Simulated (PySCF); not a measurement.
How long does ωB97X take for BiCl4?

BiCl4 has 5 atoms, and is taken here with a charge of +1 and with spin multiplicity 1. A run at the ωB97X level (98 basis functions) needed 5.8 s in PySCF, on 2 threads of an Arm Neoverse V2, building on an earlier run.

Neighbour distances: Bi–Cl 2.42 Å. Single points with forces, computed with PySCF 2.14.0. Settings: Bi def2-SVP with ECP60, Cl def2-SVP (98 functions); density fitting; started from an earlier run. Hardware for each run: 2 threads of an Arm Neoverse V2.

Method  Energy (hartree)  HOMO–LUMO gap (eV)  Wall time
revPBE  −2054.33732       1.37                3.4 s
TPSS    −2054.62171       1.49                5.2 s
r²SCAN  −2054.57825       1.64                5.6 s
ωB97X   −2054.60637       7.64                5.8 s

No ratio to revPBE is drawn for TPSS, r²SCAN or ωB97X, because of a start from an earlier run.

The ωB97X run was launched with:
    OMP_NUM_THREADS=2 python run.py

Times are wall-clock times, each measured once on a shared host, where other jobs can slow it. The results hold for the settings shown, and need not be converged.
